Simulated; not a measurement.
# C4H2BrClS at 3 levels of theory: results, times and hardware

C4H2BrClS (SMILES Clc1ccc(Br)s1) has 9 atoms, and is taken here as neutral and with spin multiplicity 1. A run at the CCSD(T)/def2-SVP level (134 basis functions) needed 32 s, on 2 threads of an Arm Neoverse V2.

Neighbour distances include: C–Br 1.88 Å, C–Cl 1.72 Å, C–S 1.74 to 1.75 Å, C–C 1.37 to 1.43 Å. Single points, computed with an electronic-structure code. Each run used 2 threads of an Arm Neoverse V2.

| Method | Basis | Energy (hartree) | Correlation energy (hartree) | Wall time | Notes |
| --- | --- | --- | --- | --- | --- |
| MP2 | def2-TZVPP (284 functions) | −3583.39289 | −1.26926 | 13 s | 23 frozen orbitals |
| CCSD(T) | def2-SVP (134 functions) | −3582.42830 | −1.09218 | 32 s | 23 frozen orbitals |

No ratio is drawn from the two times, since the runs differ in settings.

Another geometry was used too. Neighbour distances include: C–Br 1.87 Å, C–Cl 1.71 Å, C–S 1.73 to 1.74 Å, C–C 1.36 to 1.41 Å. Single point, run with an electronic-structure code. Settings: def2-SVP (134 functions); no search from other starts. r²SCAN-D4 took 2.6 s on 2 threads of an Arm Neoverse V2. Result: energy −3585.31239 hartree, HOMO–LUMO gap 4.17 eV.

The CCSD(T)/def2-SVP run was launched with `dft run input.yaml --threads 2 --pin off --max-ram 5220MiB --events-out events.jsonl --progress --plain --runs-dir runs`.

Times are wall-clock times, each measured once on a host shared with other jobs, which makes it rough. The program was a development build of December 2026, and later builds may differ in speed. Unless noted, its times include a search for a lower state from other starts. The results hold for the settings shown, and need not be converged.
